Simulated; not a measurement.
# Timings for Ta2NbO4: PBE and r²SCAN

The system is a crystal of composition Ta2NbO4. A run at the r²SCAN level (7 atoms, 6×8×8 k mesh) took 59 s, on 1 thread of an AMD EPYC 7R43 (Zen 3). Every run below took under five minutes.

Cell: 7 atoms, space group Amm2, edges of 5.133, 4.740 and 4.740 Å, angles of 103.3°, 90° and 90°, 16.04 Å³ per atom. Single points with forces and stress, run with an electronic-structure code. Settings: a 6×8×8 k mesh; no spin polarisation. Each run used 1 thread of an AMD EPYC 7R43 (Zen 3).

| Method | Basis | Gap (eV) | Pressure (GPa) | Largest force (eV/Å) | Wall time | Notes |
| --- | --- | --- | --- | --- | --- | --- |
| PBE | PAW, 420 eV | none | 0.0 | 0.004 | 4.6 min | also bands on a path, DOS, Bader charges, populations and fields on a grid |
| r²SCAN | PAW, 500 eV | none | −3.4 | 0.337 | 59 s |  |

No ratio is drawn from the two times, since the runs differ in settings.

The r²SCAN run was launched with `dft run input.yaml --threads 1 --pin off --max-ram 2560MiB --backend cpu --events-out ev --progress --plain --runs-dir out`.

Each time is the wall time of a single run on a shared host, where other jobs can slow it. The times of the program are those of a development build of December 2026. Results belong to these settings; their convergence is not shown here.
